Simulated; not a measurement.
# LiYHg2 at 2 levels of theory: results, times and hardware

The system is a crystal of composition LiYHg2. A relaxation of cell and atoms at the r²SCAN level (4 atoms, 12×12×12 k mesh) needed 78 s, on 1 thread of an Arm Neoverse V1. Every run below took under five minutes.

Starting cell: 4 atoms, space group Fm-3m, edges of 4.993 Å, angles of 60°, 22.00 Å³ per atom. Relaxations of cell and atoms, computed with an electronic-structure code. Settings: a 12×12×12 k mesh; no spin polarisation.

| Method | Basis | Relaxed volume (Å³/atom) | Gap (eV) | Wall time | Hardware |
| --- | --- | --- | --- | --- | --- |
| PBE | PAW, 420 eV | 22.51 | none | 27 s | 1 thread, Intel Xeon Platinum 8488C (Sapphire Rapids) |
| r²SCAN | PAW, 500 eV | 21.93 | none | 78 s | 1 thread, Arm Neoverse V1 |

No ratio is drawn from the two times, since the runs differ in hardware and settings.

The r²SCAN run was launched with `dft run input.yaml --threads 1 --pin off --max-ram 2560MiB --backend cpu --events-out ev --progress --plain --runs-dir out`.

Each time is the wall time of a single run on a shared host, where other jobs can slow it. The program was a development build of December 2026, and later builds may differ in speed. Results belong to these settings; their convergence is not shown here.
